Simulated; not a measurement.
# How long does r²SCAN take for GaBSiHF?

GaBSiHF (SMILES B=[Si-][Ga+][F]) has 5 atoms, and is taken here as neutral and with spin multiplicity 1. A run at the r²SCAN-D4/def2-SVP level (83 basis functions) finished in 1.6 s, on 1 thread of an Intel Xeon Platinum 8375C (Ice Lake). Every run below took under ten seconds.

Neighbour distances: Ga–Si 2.73 Å, Ga–F 1.89 Å, B–Si 1.85 Å, B–H 1.16 Å. Single points, computed with an electronic-structure code. Hardware for each run: 1 thread of an Intel Xeon Platinum 8375C (Ice Lake).

| Method | Basis | Energy (hartree) | HOMO–LUMO gap (eV) | Wall time | Notes |
| --- | --- | --- | --- | --- | --- |
| r²SCAN-D4 | def2-SVP (83 functions) | −2338.99794 | 0.40 | 1.6 s | no search from other starts |
| HF | STO-3G (38 functions) | −2309.19962 | – | 2.1 s |  |

No ratio is drawn from the two times, since the runs differ in settings.

The r²SCAN-D4/def2-SVP run was launched with `dft run input.yaml --threads 1 --pin off --max-ram 2610MiB --events-out events.jsonl --progress --plain --runs-dir runs`.

Each time is the wall time of a single run on a shared host, where other jobs can slow it. The program was a development build of December 2026, and later builds may differ in speed. Unless noted, its times include a search for a lower state from other starts. The results hold for the settings shown, and need not be converged.
